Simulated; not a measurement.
# Ga4PN3 at 3 levels of theory: results, times and hardware

The system is a periodic cell of composition Ga4PN3. A relaxation of cell and atoms at the r²SCAN level (16 atoms, 4×4×4 k mesh) finished in 2.4 min, on 8 threads of an Arm Neoverse V2.

Starting cell: 16 atoms, space group P1, edges of 5.803, 5.803 and 6.700 Å, angles of 90°, 106.8° and 99.6°, 13.29 Å³ per atom. Relaxations of cell and atoms, run with an electronic-structure code. Settings: a 4×4×4 k mesh; no spin polarisation. Each run used 8 threads of an Arm Neoverse V2.

| Method | Basis | Relaxed volume (Å³/atom) | Gap (eV) | Wall time |
| --- | --- | --- | --- | --- |
| PBE | PAW (an earlier set), 420 eV | 13.67 | 0.79 | 61 s |
| PBEsol | PAW (an earlier set), 420 eV | 13.20 | 0.91 | 62 s |
| r²SCAN | PAW (an earlier set), 500 eV | 13.24 | 1.35 | 2.4 min |

No ratio to PBE is drawn for r²SCAN, since the runs differ in settings.

The r²SCAN run was launched with `dft run input.yaml --threads 8 --pin off --max-ram 22528MiB --backend cpu --events-out ev --progress --plain --runs-dir out`.

Each time is the wall time of a single run on a host shared with other jobs, which makes it rough. The program was a development build of December 2026, and later builds may differ in speed. Gaps are read on the k mesh, which can miss the band edges. Results belong to these settings; their convergence is not shown here.
